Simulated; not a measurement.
# Timings for CH6B2Si: r²SCAN, PBE0 and more

CH6B2Si (SMILES [SiH3]C1BB1) has 10 atoms, and is taken here as neutral and with spin multiplicity 1. A geometry optimisation at the PBE0-D4/def2-TZVP level (166 basis functions) took 3.4 min, on 2 threads of an Intel Xeon Platinum 8223CL. Every run below took under five minutes.

Neighbour distances include: Si–C 1.90 Å, B–C 1.54 Å, B–B 1.59 Å, Si–H 1.47 Å. Single points, computed with an electronic-structure code. Hardware for each run: 1 thread of an AMD EPYC (Zen 3).
- r²SCAN-D4 (def2-SVP, 90 functions; no search from other starts): 5.7 s; energy −380.55439 hartree
- HF (STO-3G, 30 functions): 0.99 s; energy −375.14396 hartree

No ratio is drawn from the two times, since the runs differ in settings.

Neighbour distances at the start include: Si–C 1.90 Å, B–C 1.54 Å, B–B 1.59 Å, Si–H 1.47 Å. Geometry optimisation, run with an electronic-structure code. Settings: def2-TZVP (166 functions). PBE0-D4 took 3.4 min on 2 threads of an Intel Xeon Platinum 8223CL. Result: energy −380.64777 hartree, dipole 0.54 D.

The PBE0-D4/def2-TZVP run was launched with `dft run in.yaml --threads 2 --pin off --events-out ev --progress --plain --max-ram 4352MiB`.

Each time is the wall time of a single run on a host shared with other jobs, which makes it rough. The times of the program are those of a development build of December 2026. Unless noted, its times include a search for a lower state from other starts. The results hold for the settings shown, and need not be converged.
